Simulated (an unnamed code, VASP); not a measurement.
# How long does r²SCAN take for GaAsSe3?

The system is a crystal of composition GaAsSe3. A relaxation of cell and atoms at the r²SCAN+rVV10 level (5 atoms, 8×8×8 k mesh) finished in 7.8 min in the unnamed code, on 2 threads of an Intel Xeon at 2.5 GHz (Skylake/Cascade Lake).

Starting cell: 5 atoms, space group R3m, edges of 9.307 Å, angles of 23.2°, 21.96 Å³ per atom. Relaxation of cell and atoms, computed with the unnamed code. Settings: plane waves to 500 eV with PAW; an 8×8×8 k mesh; no spin polarisation. r²SCAN+rVV10 took 7.8 min on 2 threads of an Intel Xeon at 2.5 GHz (Skylake/Cascade Lake). Result: relaxed volume 22.44 Å³/atom, gap 0.61 eV.

Starting cell: 5 atoms, space group R3m, edges of 9.472 Å, angles of 23.8°, 24.24 Å³ per atom. Relaxation of cell and atoms, computed with VASP 6.6.1. Settings: plane waves to 500 eV with PAW (As, Ga_d, Se); a 4×4×4 k mesh; no spin polarisation; PBE. Result: relaxed volume 25.84 Å³/atom, gap 0.84 eV.

The r²SCAN+rVV10 run was launched with `dft run input.yaml --threads 2 --pin off --max-ram 2211MiB --backend cpu --events-out ev --progress --plain --runs-dir out`.

Each time is the wall time of a single run on a host shared with other jobs, which makes it rough. The times of the unnamed code are those of a development build of December 2026. Gaps are read on the k mesh, which can miss the band edges. The results hold for the settings shown, and need not be converged.
